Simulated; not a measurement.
# How long does CCSD(T) take for SiSbNH2ClF?

SiSbNH2ClF (SMILES F[SiH](Cl)[NH+]=[Sb]) has 7 atoms, and is taken here with a charge of +1 and with spin multiplicity 2. A run at the CCSD(T)/def2-SVP level (100 basis functions) took 41 s, on 2 threads of an Intel Xeon Platinum 8259CL (Cascade Lake). Every run below took under a minute.

Neighbour distances include: Sb–N 1.96 Å, Si–Cl 2.01 Å, Si–F 1.61 Å, Si–N 1.79 Å. Single points, computed with an electronic-structure code. Settings: unrestricted; core potential. Each run used 2 threads of an Intel Xeon Platinum 8259CL (Cascade Lake).

| Method | Basis | Energy (hartree) | Correlation energy (hartree) | Wall time | Notes |
| --- | --- | --- | --- | --- | --- |
| PBE0 | def2-TZVPD (240 functions) | −1145.26910 | – | 36 s | also forces |
| MP2 | def2-TZVPP (224 functions) | −1143.79627 | −1.06054 | 40 s | 16 frozen orbitals |
| CCSD(T) | def2-SVP (100 functions) | −1142.97264 | −0.71476 | 41 s | 16 frozen orbitals |

No ratio to PBE0/def2-TZVPD is drawn for MP2/def2-TZVPP or CCSD(T)/def2-SVP, since the runs differ in settings.

Another geometry was used too. Neighbour distances include: Sb–N 1.92 Å, Si–Cl 1.95 Å, Si–F 1.61 Å, Si–N 1.81 Å. Single point, run with an electronic-structure code. Settings: def2-SVP (100 functions); unrestricted; no search from other starts; core potential. r²SCAN-D4 took 5.1 s on 2 threads of an Intel Xeon Platinum 8259CL (Cascade Lake). Result: energy −1145.18614 hartree.

The CCSD(T)/def2-SVP run was launched with `dft run input.yaml --threads 2 --pin off --max-ram 4350MiB --events-out events.jsonl --progress --plain --runs-dir runs`.

Times are wall-clock times, each measured once on a shared host, where other jobs can slow it. The program was a development build of December 2026, and later builds may differ in speed. Unless noted, its times include a search for a lower state from other starts. Results belong to these settings; their convergence is not shown here.
